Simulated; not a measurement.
Timings for LiHfPt2: PBE and r²SCAN

The system is a crystal of composition LiHfPt2. A relaxation of cell and atoms at the r²SCAN level (4 atoms, 12×12×12 k mesh) needed 73 s, on 1 thread of an Intel Xeon Platinum 8488C (Sapphire Rapids). Every run below took under five minutes.

Starting cell: 4 atoms, space group Fm-3m, edges of 4.520 Å, angles of 60°, 16.33 Å³ per atom. Relaxations of cell and atoms, run with an electronic-structure code. Settings: a 12×12×12 k mesh; no spin polarisation.

Method  Basis        Relaxed volume (Å³/atom)  Gap (eV)  Wall time  Hardware
PBE     PAW, 420 eV  16.31                     none      33 s       1 thread, Arm Neoverse V2
r²SCAN  PAW, 500 eV  15.96                     none      73 s       1 thread, Intel Xeon Platinum 8488C (Sapphire Rapids)

No cost ratio is given, since the runs differ in hardware and settings.

The r²SCAN run was launched with:
    dft run input.yaml --threads 1 --pin off --max-ram 2560MiB --backend cpu --events-out ev --progress --plain --runs-dir out

Times are wall-clock times, each measured once on a host shared with other jobs, which makes it rough. The times of the program are those of a development build of December 2026. The results hold for the settings shown, and need not be converged.
